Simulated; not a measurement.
# GaBN at 11 levels of theory: results, times and hardware

GaBN has 3 atoms, and is taken here with a charge of +1 and with spin multiplicity 1. A run at the CCSDT(Q)/cc-pVDZ level (55 basis functions) finished in 2.9 min, on 1 thread of an Arm Neoverse V1. Every run below took under five minutes.

Neighbour distances: Ga–N 1.80 Å, Ga–B 1.91 Å. Single points, run with an electronic-structure code. Settings: cc-pVDZ (55 functions); unrestricted. Each run used 1 thread of an Arm Neoverse V1.

| Method | Energy (hartree) | Correlation energy (hartree) | Wall time | Notes |
| --- | --- | --- | --- | --- |
| BLYP | −2003.89794 | – | 18 s |  |
| PBE | −2003.44327 | – | 21 s |  |
| r²SCAN | −2003.78421 | – | 55 s |  |
| HF | −2001.87945 | – | 7.5 s |  |
| B3LYP | −2003.88489 | – | 13 s |  |
| PBE0 | −2003.48576 | – | 19 s |  |
| ωB97M-V | −2003.70204 | – | 64 s |  |
| B2PLYP | −2003.33979 | – | 24 s | 16 frozen orbitals |
| RPA@PBE | −2002.18660 | −0.38799 | 25 s | 16 frozen orbitals |
| CCSD(T) | −2002.07921 | −0.19977 | 60 s | 16 frozen orbitals |
| CCSDT(Q) | −2002.08369 | −0.20423 | 2.9 min | 16 frozen orbitals |

No ratio to PBE is drawn for the higher levels, because of searches for a lower state. ⟨S²⟩ of the unrestricted determinant reaches 2.00, against 0.00 for a pure spin state. CCSDT(Q) lies 4.48 millihartree below CCSD(T). The T1 diagnostic reaches 0.056, so coupled cluster is less dependable here than usual.

The CCSDT(Q) run was launched with `dft run in.yaml --threads 1 --pin off --events-out ev --progress --plain --max-ram 2393MiB`.

Each time is the wall time of a single run on a host shared with other jobs, which makes it rough. The program was a development build of December 2026, and later builds may differ in speed. Unless noted, its times include a search for a lower state from other starts. Results belong to these settings; their convergence is not shown here.
